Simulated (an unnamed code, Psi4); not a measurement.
Timings for C5H10O: PBE, MP2 and more

C5H10O has 16 atoms, and is taken here with a charge of +1 and with spin multiplicity 2. A run at the MP2/def2-QZVPP level (642 basis functions) needed 8.1 s in the unnamed code, on one NVIDIA H100 GPU and 2 threads of an AMD EPYC 7R13 (Zen 3).

Neighbour distances: C–O 1.21 Å, C–C 1.51 Å, C–H 1.09 to 1.10 Å. Single points, run with the unnamed code. Settings: unrestricted. Each run used one NVIDIA H100 GPU and 2 threads of an AMD EPYC 7R13 (Zen 3).

Method     Basis                       Energy (hartree)  Correlation energy (hartree)  Wall time  Notes
PBE-D4     def2-TZVPP (326 functions)  −271.20813        –                             9.0 s
r²SCAN-D4  def2-TZVPP (326 functions)  −271.39499        –                             10 s
B3LYP-D4   def2-TZVPP (326 functions)  −271.57174        –                             6.0 s
PBE0-D4    def2-TZVPP (326 functions)  −271.23186        –                             8.5 s
ωB97M-V    def2-TZVPP (326 functions)  −271.41095        –                             13 s
B2PLYP     def2-TZVPP (326 functions)  −271.30467        –                             9.5 s      6 frozen orbitals
MP2        def2-TZVPP (326 functions)  −270.85954        −1.01868                      2.5 s      6 frozen orbitals
MP2        def2-QZVPP (642 functions)  −270.94102        −1.08737                      8.1 s      6 frozen orbitals

No ratio to PBE-D4/def2-TZVPP is drawn for the higher levels, because of different settings or searches for a lower state.

Neighbour distances: C–O 1.21 Å, C–C 1.51 Å, C–H 1.09 to 1.10 Å. Single points, run with Psi4 1.11. Settings: 6-31G* (104 functions); unrestricted.

Method   Energy (hartree)  Correlation energy (hartree)  Notes
ωB97M-V  −271.29931        –
B2PLYP   −271.11644        –                             6 frozen orbitals; density fitting for correlation
MP3      −270.55095        −0.81968                      6 frozen orbitals

No ratio to ωB97M-V is drawn for B2PLYP or MP3, since the runs differ in hardware and settings. A busy host probably lengthened the run of MP3.

The MP2/def2-QZVPP run was launched with:
    dft run in.yaml --threads 2 --pin off --events-out ev --progress --plain --max-ram 22528MiB --backend cuda --devices 0, --max-vram 18GiB

Each time is the wall time of a single run on a shared host, where other jobs can slow it. Other jobs may have used the GPU too. The unnamed code was a development build of December 2026, and later builds may differ in speed. Unless noted, its times include a search for a lower state from other starts. Results belong to these settings; their convergence is not shown here.
